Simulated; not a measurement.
# Be3TeF4: results and run times by method

The system is a periodic cell of composition Be3TeF4. A run at the r²SCAN level (8 atoms, 6×4×4 k mesh) needed 41 s, on 4 threads of an Arm Neoverse V2, building on an earlier run.

Cell: 8 atoms, space group P1, edges of 4.519, 5.824 and 6.088 Å, angles of 75.3°, 70.8° and 70.3°, 17.58 Å³ per atom. Single points, computed with an electronic-structure code. Settings: no spin polarisation. Each one ran with 4 threads of an Arm Neoverse V2.
- PBE (plane waves to 420 eV with PAW; 4×4×4 mesh; also forces and stress): 4.0 s; gap 3.92 eV, pressure 0.0 GPa, largest force 0.005 eV/Å
- PBEsol (plane waves to 420 eV with PAW; 6×4×4 mesh; also forces, stress, bands on a path, DOS, Bader charges, populations and fields on a grid): 63 s; gap 3.90 eV, pressure −1.5 GPa, largest force 0.122 eV/Å
- r²SCAN (plane waves to 500 eV with PAW; 6×4×4 mesh; started from an earlier run; also bands on a path): 41 s; gap 4.39 eV

No ratio to PBE is drawn for r²SCAN, since the runs differ in settings.

The r²SCAN run was launched with `dft run input.yaml --threads 4 --pin off --max-ram 8192MiB --backend cpu --events-out ev --progress --plain --runs-dir out`.

Each time is the wall time of a single run on a host shared with other jobs, which makes it rough. The program was a development build of December 2026, and later builds may differ in speed. Gaps are read on the k mesh, which can miss the band edges. The results hold for the settings shown, and need not be converged.
